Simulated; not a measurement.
The cost of calculations on C2H6F2O2Sn

C2H6F2O2Sn has 13 atoms, and is taken here with a charge of +1 and with spin multiplicity 2. A run at the CCSD(T)/def2-TZVPP level (320 basis functions) needed 2.3 min, on one NVIDIA H100 GPU and 2 threads of an AMD EPYC 7R13 (Zen 3). Every run below took under five minutes.

Neighbour distances: Sn–F 1.90 Å, Sn–O 1.93 Å, C–O 1.42 Å, C–H 1.09 to 1.10 Å. Single points, run with an electronic-structure code. Settings: unrestricted; core potential. Each run used one NVIDIA H100 GPU and 2 threads of an AMD EPYC 7R13 (Zen 3).

Method     Basis                       Energy (hartree)  Correlation energy (hartree)  Wall time  Notes
PBE-D4     def2-TZVPP (320 functions)  −643.70186        –                             7.0 s
r²SCAN-D4  def2-TZVPP (320 functions)  −644.02590        –                             9.5 s
B3LYP-D4   def2-TZVPP (320 functions)  −644.22206        –                             4.6 s
PBE0-D4    def2-TZVPP (320 functions)  −643.69186        –                             4.9 s
ωB97M-V    def2-TZVPP (320 functions)  −643.93196        –                             12 s
B2PLYP     def2-TZVPP (320 functions)  −643.63535        –                             13 s       10 frozen orbitals
MP2        def2-QZVPP (604 functions)  −643.00425        −1.90205                      16 s       10 frozen orbitals
CCSD(T)    def2-TZVPP (320 functions)  −642.74617        −1.67018                      2.3 min    10 frozen orbitals

No ratio to PBE-D4/def2-TZVPP is drawn for the higher levels, because of different settings or searches for a lower state.

The CCSD(T)/def2-TZVPP run was launched with:
    dft run in.yaml --threads 2 --pin off --events-out ev --progress --plain --max-ram 20480MiB --backend cuda --devices 0, --max-vram 18GiB

Times are wall-clock times, each measured once on a host shared with other jobs, which makes it rough. Other jobs may have used the GPU too. The times of the program are those of a development build of December 2026. Unless noted, its times include a search for a lower state from other starts. The results hold for the settings shown, and need not be converged.
